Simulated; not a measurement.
# How long does CCSD(T) take for In2SiH3F?

In2SiH3F has 7 atoms, and is taken here as neutral and with spin multiplicity 1. A run at the CCSD(T)/def2-SVP level (99 basis functions) finished in 45 s, on 1 thread of an Intel Xeon at 2.5 GHz (Skylake/Cascade Lake). Every run below took under a minute.

Neighbour distances: In–Si 2.89 Å, In–F 2.16 to 2.24 Å, Si–H 1.51 to 1.54 Å. Single points, computed with an electronic-structure code. Settings: core potential. Each run used 1 thread of an Intel Xeon at 2.5 GHz (Skylake/Cascade Lake).
- PBE0 (def2-TZVPD, 222 functions; also forces): 44 s; energy −771.32446 hartree, HOMO–LUMO gap 3.70 eV, dipole 1.37 D
- MP2 (def2-TZVPP, 215 functions; 14 frozen orbitals): 35 s; energy −769.60447 hartree, correlation energy −0.93943 hartree
- CCSD(T) (def2-SVP, 99 functions; 14 frozen orbitals): 45 s; energy −768.93017 hartree, correlation energy −0.50035 hartree

No ratio to PBE0/def2-TZVPD is drawn for MP2/def2-TZVPP or CCSD(T)/def2-SVP, since the runs differ in settings.

Another geometry was used too. Neighbour distances: In–Si 2.87 Å, In–F 2.32 to 2.46 Å, Si–H 1.50 to 1.58 Å. Single point, computed with an electronic-structure code. Settings: def2-SVP (99 functions); no search from other starts; core potential. r²SCAN-D4 took 8.7 s on 1 thread of an Intel Xeon at 2.5 GHz (Skylake/Cascade Lake). Result: energy −771.36886 hartree, HOMO–LUMO gap 2.64 eV.

The CCSD(T)/def2-SVP run was launched with `dft run input.yaml --threads 1 --pin off --max-ram 2610MiB --events-out events.jsonl --progress --plain --runs-dir runs`.

Times are wall-clock times, each measured once on a host shared with other jobs, which makes it rough. The program was a development build of December 2026, and later builds may differ in speed. Unless noted, its times include a search for a lower state from other starts. The results hold for the settings shown, and need not be converged.
